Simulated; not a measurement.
# The cost of calculations on C8H16Si

C8H16Si has 25 atoms, and is taken here as neutral and with spin multiplicity 1. A run at the RPA@PBE/def2-SVP level (210 basis functions) needed 7.5 s, on 4 threads of an Arm Neoverse V2, building on an earlier run.

Neighbour distances: Si–C 1.88 to 1.91 Å, C–C 1.34 to 1.49 Å, C–H 1.09 to 1.11 Å. Single points, computed with an electronic-structure code. Settings: no search from other starts. Hardware for each run: 4 threads of an Arm Neoverse V2.

| Method | Basis | Energy (hartree) | Correlation energy (hartree) | HOMO–LUMO gap (eV) | Dipole (D) | Wall time | Notes |
| --- | --- | --- | --- | --- | --- | --- | --- |
| PBE-D4 | def2-SVP (210 functions) | −603.07210 | – | 4.91 | – | 2.8 s | started from an earlier run |
| r²SCAN-D4 | def2-TZVP (381 functions) | −603.87548 | – | 5.21 | 0.79 | 13 s | started from an earlier run; also forces |
| HF | 6-31G (117 functions) | −601.00484 | – | 13.40 | – | 1.0 s |  |
| B3LYP-D4 | 6-31G (117 functions) | −603.90982 | – | 6.73 | – | 2.4 s |  |
| PBE0-D4 | def2-SVP (210 functions) | −603.16059 | – | 7.01 | – | 4.6 s | started from an earlier run |
| PBE-QIDH | def2-TZVP (381 functions) | −603.43196 | – | – | – | 19 s | 13 frozen orbitals; started from an earlier run |
| MP2 | def2-SVP (210 functions) | −602.07945 | −1.21282 | – | – | 3.8 s | 13 frozen orbitals; started from an earlier run |
| RPA@PBE | def2-SVP (210 functions) | −602.83480 | −2.03397 | – | – | 7.5 s | 13 frozen orbitals; started from an earlier run |

On like hardware and at like settings, B3LYP-D4/6-31G took about 2.4 times as long as HF/6-31G. No ratio to HF/6-31G is drawn for the other higher levels, since the runs differ in settings.

The RPA@PBE/def2-SVP run was launched with `dft run in.yaml --threads 4 --pin off --events-out ev --progress --plain --max-ram 6963MiB`.

Each time is the wall time of a single run on a shared host, where other jobs can slow it. The times of the program are those of a development build of December 2026. Results belong to these settings; their convergence is not shown here.
